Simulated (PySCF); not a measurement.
# What M06-L and PBE0 cost for C4H4CeO8

C4H4CeO8 has 17 atoms, and is taken here as neutral and with spin multiplicity 1. A run at the PBE0 level (218 basis functions) needed 23 s in PySCF, on 4 threads of an Intel Xeon Platinum 8488C (Sapphire Rapids), building on an earlier run. Every run below took under a minute.

Neighbour distances: Ce–O 2.38 to 2.40 Å, Ce–C 2.75 Å, C–O 1.27 to 1.28 Å, C–H 1.12 Å. Single points with forces, run with PySCF 2.14.0. Settings: Ce lcecp-2-SVP with ECP46, O def2-SVP, C def2-SVP, H def2-SVP (218 functions); density fitting; started from an earlier run. Each one ran with 4 threads of an Intel Xeon Platinum 8488C (Sapphire Rapids).
- M06-L: 34 s; energy −794.86472 hartree, HOMO–LUMO gap 4.82 eV
- PBE0: 23 s; energy −794.12239 hartree, HOMO–LUMO gap 6.81 eV
- TPSSh: 33 s; energy −794.94810 hartree, HOMO–LUMO gap 5.53 eV
- ωB97X: 30 s; energy −794.74453 hartree, HOMO–LUMO gap 11.31 eV

No ratio to M06-L is drawn for PBE0, TPSSh or ωB97X, because of a start from an earlier run.

The PBE0 run was launched with `OMP_NUM_THREADS=4 python run.py`.

Each time is the wall time of a single run on a host shared with other jobs, which makes it rough. Results belong to these settings; their convergence is not shown here.
